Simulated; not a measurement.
# Timings for C6H12O2: B97M-V and B3LYP

C6H12O2 (SMILES CC(C)OCC1CO1) has 20 atoms, and is taken here as neutral and with spin multiplicity 3, which need not be its ground state. A run at the B3LYP-D3(BJ)/STO-3G level (52 basis functions) finished in 3.3 s, on 2 threads of an AMD EPYC 7R13 (Zen 3). Every run below took under a minute.

Neighbour distances: C–O 1.40 to 1.42 Å, C–C 1.46 to 1.52 Å, C–H 1.09 to 1.10 Å. Single point with forces, run with an electronic-structure code. Settings: 6-31G (96 functions); unrestricted; density fitting. B97M-V took 28 s on 2 threads of an AMD EPYC 7R13 (Zen 3). Result: energy −385.81514 hartree, dipole 1.14 D.

Another geometry was used too. Neighbour distances: C–O 1.36 to 1.50 Å, C–C 1.50 to 1.55 Å, C–H 0.99 to 1.20 Å. The geometry need not be a minimum. Single point, computed with an electronic-structure code. Settings: STO-3G (52 functions); unrestricted; scalar-relativistic. B3LYP-D3(BJ) took 3.3 s on 2 threads of an AMD EPYC 7R13 (Zen 3). Result: energy −381.19449 hartree.

The B3LYP-D3(BJ)/STO-3G run was launched with `dft run in.yaml --threads 2 --pin off --events-out ev --progress --plain --max-ram 20480MiB --backend cpu`.

Times are wall-clock times, each measured once on a host shared with other jobs, which makes it rough. The times of the program are those of a development build of December 2026. Unless noted, its times include a search for a lower state from other starts. The results hold for the settings shown, and need not be converged.
